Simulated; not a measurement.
# C4H6F2O2Si: results and run times by method

C4H6F2O2Si (SMILES CO[Si]1(F)COC=C1F) has 15 atoms, and is taken here as neutral and with spin multiplicity 1. A run at the CCSD(T)/def2-SVP level (160 basis functions) took 19 s, on 4 threads of an AMD EPYC 9R45 (Zen 5). Every run below took under a minute.

Neighbour distances include: Si–F 1.63 Å, Si–O 1.64 Å, Si–C 1.84 to 1.89 Å, C–F 1.34 Å. Single points, run with an electronic-structure code. Hardware for each run: 4 threads of an AMD EPYC 9R45 (Zen 5).
- MP2 (def2-TZVPP, 374 functions; 13 frozen orbitals): 4.2 s; energy −794.51207 hartree, correlation energy −1.71591 hartree
- CCSD(T) (def2-SVP, 160 functions; 13 frozen orbitals): 19 s; energy −793.50691 hartree, correlation energy −1.43696 hartree

No ratio is drawn from the two times, since the runs differ in settings.

Another geometry was used too. Neighbour distances include: Si–F 1.60 Å, Si–O 1.61 Å, Si–C 1.87 to 1.92 Å, C–F 1.36 Å. Single point, computed with an electronic-structure code. Settings: def2-SVP (160 functions); no search from other starts. r²SCAN-D4 took 0.80 s on 4 threads of an AMD EPYC 9R45 (Zen 5). Result: energy −794.96307 hartree.

The CCSD(T)/def2-SVP run was launched with `dft run input.yaml --threads 4 --pin off --max-ram 7830MiB --events-out events.jsonl --progress --plain --runs-dir runs`.

Times are wall-clock times, each measured once on a shared host, where other jobs can slow it. The program was a development build of December 2026, and later builds may differ in speed. Unless noted, its times include a search for a lower state from other starts. The results hold for the settings shown, and need not be converged.
